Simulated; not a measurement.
# How long does HSE06 take for Si48C48?

The system is a supercell of composition Si48C48. A run at the HSE06 level (96 atoms, 1×1×1 shifted k mesh) finished in 15 s, on one NVIDIA GB200 GPU and 8 threads of an Arm Neoverse V2. Every run below took under a minute.

Cell: 96 atoms, edges of 9.234, 10.663 and 10.076 Å, angles of 90°, 10.33 Å³ per atom. Single point with forces, populations and analysis of states, computed with an electronic-structure code. Settings: plane waves to 420 eV with PAW; a 1×1×1 shifted k mesh; no spin polarisation; symmetry off. HSE06 took 15 s on one NVIDIA GB200 GPU and 8 threads of an Arm Neoverse V2. Result: largest force 0.160 eV/Å.

At one k point in this cell, the results of HSE06 may be off.

Starting cell: 96 atoms, edges of 9.234, 10.663 and 10.076 Å, angles of 90°, 10.33 Å³ per atom. Its atoms' positions may differ from those above. Relaxation of the atoms, computed with an electronic-structure code. Further output: populations. Settings: plane waves to 420 eV with PAW; a 1×1×1 shifted k mesh; no spin polarisation; symmetry off. PBEsol took 3.7 s on one NVIDIA GB200 GPU and 8 threads of an Arm Neoverse V2. Result: gap 2.20 eV.

The HSE06 run was launched with `dft run in.yaml --threads 8 --pin off --max-ram 118750MiB --runs-dir r --events-out ev --progress --plain --backend cuda --devices 0, --max-vram 170GiB`.

Times are wall-clock times, each measured once on a host shared with other jobs, which makes it rough. Other jobs may have used the GPU too. The program was a development build of December 2026, and later builds may differ in speed. Gaps lie between the cell's highest filled and lowest empty level on the k mesh. The results hold for the settings shown, and need not be converged.
